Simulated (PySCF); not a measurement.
# Timings for C6H12BNO: PBE and PBE0

C6H12BNO (SMILES [BH3-][O+]1CC(C)CC1C#N) has 21 atoms, and is taken here as neutral and with spin multiplicity 1. An NMR calculation at the PBE0/pcSseg-1 level (213 basis functions) needed 47 s in PySCF, on 1 thread of an Arm Neoverse V2. Every run below took under a minute.

Neighbour distances include: C–O 1.44 to 1.45 Å, B–O 1.64 Å, C–N 1.16 Å, C–C 1.47 to 1.53 Å. NMR calculations, run with PySCF 2.14.0 (with in-house routines). Settings: pcSseg-1 (213 functions); density fitting. Each one ran with 1 thread of an Arm Neoverse V2.
- PBE: 53 s; mean C shielding 116.2 ppm, mean H shielding 28.56 ppm, HOMO–LUMO gap 5.06 eV
- PBE0 (also field gradients and fields on a grid): 47 s; mean C shielding 122.0 ppm, mean H shielding 28.70 ppm, HOMO–LUMO gap 7.60 eV

No ratio is drawn from the two times, since the runs differ in settings.

Times are wall-clock times, each measured once on a shared host, where other jobs can slow it. Results belong to these settings; their convergence is not shown here.
